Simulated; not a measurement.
# How long does CCSD(T) take for HOCl?

HOCl has 3 atoms, and is taken here with a charge of +1 and with spin multiplicity 2. A run at the CCSD(T)/def2-QZVPP level (151 basis functions) finished in 55 s, on 2 threads of an Intel Xeon at 2.5 GHz (Skylake/Cascade Lake). Every run below took under a minute.

Neighbour distances: O–Cl 1.56 Å, O–H 0.99 Å. Single points, run with an electronic-structure code. Settings: unrestricted. Hardware for each run: 2 threads of an Intel Xeon at 2.5 GHz (Skylake/Cascade Lake).

| Method | Basis | Energy (hartree) | Correlation energy (hartree) | Wall time | Notes |
| --- | --- | --- | --- | --- | --- |
| LDA | def2-TZVPP | −533.58156 | – | 2.2 s |  |
| PBE-D4 | def2-TZVPP | −535.35260 | – | 3.8 s |  |
| r²SCAN-D4 | def2-TZVPP | −535.54058 | – | 7.0 s |  |
| B3LYP-D4 | def2-TZVPP | −535.62218 | – | 2.9 s |  |
| PBE0-D4 | def2-SVP (37 functions) | −535.11200 | – | 1.4 s |  |
| ωB97M-V | def2-TZVPP | −535.55963 | – | 7.8 s |  |
| B2PLYP | def2-TZVPP | −535.42897 | – | 4.2 s | 6 frozen orbitals |
| CCSD(T) | def2-TZVPP | −534.99059 | −0.45182 | 12 s | 6 frozen orbitals |
| CCSD(T) | def2-QZVPP (151 functions) | −535.04180 | −0.48582 | 55 s | 6 frozen orbitals |

No ratio to PBE-D4/def2-TZVPP is drawn for the higher levels, because of different settings or searches for a lower state.

The CCSD(T)/def2-QZVPP run was launched with `dft run input.yaml --threads 2 --pin off --max-ram 5120MiB --backend cpu --events-out ev --progress --plain --runs-dir out`.

Each time is the wall time of a single run on a shared host, where other jobs can slow it. The program was a development build of December 2026, and later builds may differ in speed. Unless noted, its times include a search for a lower state from other starts. The results hold for the settings shown, and need not be converged.
